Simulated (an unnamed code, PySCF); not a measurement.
Timings for C5H8: PBE, CCSD(T) and more

C5H8 (SMILES C=C1CC1C) has 13 atoms, and is taken here as neutral and with spin multiplicity 1. A run at the CCSD(T)/def2-TZVPP level (267 basis functions) took 2.9 min in the unnamed code, on 4 threads of an Arm Neoverse V1.

Neighbour distances: C–C 1.31 to 1.53 Å, C–H 1.08 to 1.09 Å. Single points, computed with the unnamed code. Each one ran with 4 threads of an Arm Neoverse V1.

Method     Basis                       Energy (hartree)  Correlation energy (hartree)  HOMO–LUMO gap (eV)  Dipole (D)  Wall time  Notes
PBE-D4     def2-TZVPP (267 functions)  −195.08765        –                             5.41                0.54        2.7 s      also forces
r²SCAN-D4  def2-TZVPP (267 functions)  −195.22852        –                             5.87                0.57        4.7 s      also forces
PBE0-D4    def2-TZVPP (267 functions)  −195.11565        –                             7.55                –           2.7 s
ωB97M-V    def2-TZVPP (267 functions)  −195.24604        –                             11.81               0.52        11 s       also forces
ωB97X-V    def2-TZVPP (267 functions)  −195.29438        –                             12.09               –           7.5 s
B2PLYP     def2-TZVPP (267 functions)  −195.16232        –                             –                   –           5.5 s      5 frozen orbitals
MP2        def2-QZVPP (525 functions)  −194.88906        −0.88225                      –                   –           28 s       5 frozen orbitals
CCSD(T)    def2-TZVPP (267 functions)  −194.91014        −0.91201                      –                   –           2.9 min    5 frozen orbitals

At the same numerical settings on the same kind of machine, r²SCAN-D4/def2-TZVPP took about 1.8 times as long as PBE-D4/def2-TZVPP, and ωB97M-V/def2-TZVPP about 4.1 times. No ratio to PBE-D4/def2-TZVPP is drawn for the other higher levels, since the runs differ in settings.

Another geometry was used too. Neighbour distances: C–C 1.31 to 1.52 Å, C–H 1.08 to 1.09 Å. NMR calculations with field gradients, run with PySCF 2.14.0 (with in-house routines). Settings: pcSseg-1 (125 functions); density fitting. Each one ran with 1 thread of an Arm Neoverse V2.

Method  Mean C shielding (ppm)  Mean H shielding (ppm)  HOMO–LUMO gap (eV)
revPBE  122.6                   29.44                   5.56
PBE0    126.5                   29.41                   7.72

The CCSD(T)/def2-TZVPP run was launched with:
    dft run in.yaml --threads 4 --pin off --events-out ev --progress --plain --max-ram 10444MiB

Each time is the wall time of a single run on a host shared with other jobs, which makes it rough. The times of the unnamed code are those of a development build of December 2026. Unless noted, its times include a search for a lower state from other starts. The results hold for the settings shown, and need not be converged.
